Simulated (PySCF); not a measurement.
# Si2H8O4 at 9 levels of theory: results, times and hardware

Si2H8O4 has 14 atoms, and is taken here as neutral and with spin multiplicity 1. A run at the CCSD(T)/def2-SVP level (132 basis functions) took 85 s in PySCF, on 2 threads of an Intel Xeon 6975P-C (Granite Rapids). Every run below took under five minutes.

Neighbour distances: Si–O 1.63 Å, Si–H 1.48 to 1.49 Å, O–H 0.96 Å. No bond of normal length joins SiH4 and SiH4O4, which come within 2.53 Å. Single points, run with PySCF 2.14.0. Settings: density fitting. Each one ran with 2 threads of an Intel Xeon 6975P-C (Granite Rapids).

| Method | Basis | Energy (hartree) | Correlation energy (hartree) | HOMO–LUMO gap (eV) | Dipole (D) | Wall time | Notes |
| --- | --- | --- | --- | --- | --- | --- | --- |
| PBE-D4 | def2-TZVPP (320 functions) | −884.43464 | – | 6.79 | 0.39 | 22 s |  |
| SVWN5 | def2-TZVPP (320 functions) | −880.56133 | – | 6.79 | 0.38 | 16 s |  |
| r²SCAN-D4 | def2-TZVPP (320 functions) | −884.86577 | – | 7.84 | 0.37 | 41 s |  |
| B3LYP-D4 | def2-TZVPP (320 functions) | −885.12853 | – | 8.80 | 0.37 | 17 s |  |
| PBE0-D4 | def2-TZVPP (320 functions) | −884.49760 | – | 9.44 | 0.37 | 17 s |  |
| ωB97M-V | def2-TZVPP (320 functions) | −884.92426 | – | 13.39 | 0.37 | 95 s |  |
| PBE-QIDH | def2-TZVPP (320 functions) | −884.29115 | – | – | – | 19 s | 14 frozen orbitals |
| MP2 | def2-TZVPP (320 functions) | −883.58526 | −1.22176 | – | – | 5.1 s | 14 frozen orbitals |
| CCSD(T) | def2-SVP (132 functions) | −882.76987 | −1.02371 | – | – | 85 s | 14 frozen orbitals |

On like hardware and at like settings, ωB97M-V/def2-TZVPP took about 4.3 times as long as PBE-D4/def2-TZVPP, PBE-QIDH/def2-TZVPP about 0.88 times and MP2/def2-TZVPP about 0.23 times. A ratio under one can come from fewer iterations or a quieter host. No ratio to PBE-D4/def2-TZVPP is drawn for CCSD(T)/def2-SVP, since the runs differ in settings.

The CCSD(T)/def2-SVP run was launched with `python input.py`.

Times are wall-clock times, each measured once on a host shared with other jobs, which makes it rough. Results belong to these settings; their convergence is not shown here.
